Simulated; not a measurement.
# C5H5NOS2 at 2 levels of theory: results, times and hardware

C5H5NOS2 (SMILES CSc1cc(=O)cns1) has 14 atoms, and is taken here as neutral and with spin multiplicity 1. A run at the r²SCAN-D4/def2-SVP level (159 basis functions) needed 2.7 s, on 4 threads of an Arm Neoverse V1.

Neighbour distances include: N–S 1.61 Å, C–S 1.75 to 1.82 Å, C–O 1.22 Å, C–N 1.28 Å. Single points, computed with an electronic-structure code. Each run used 4 threads of an Arm Neoverse V1.
- r²SCAN-D4 (def2-SVP, 159 functions; no search from other starts): 2.7 s; energy −1119.14446 hartree
- HF (STO-3G, 58 functions): 0.32 s; energy −1103.80161 hartree

No cost ratio is given, since the runs differ in settings.

The r²SCAN-D4/def2-SVP run was launched with `dft run input.yaml --threads 4 --pin off --max-ram 7830MiB --events-out events.jsonl --progress --plain --runs-dir runs`.

Times are wall-clock times, each measured once on a shared host, where other jobs can slow it. The times of the program are those of a development build of December 2026. Unless noted, its times include a search for a lower state from other starts. Results belong to these settings; their convergence is not shown here.
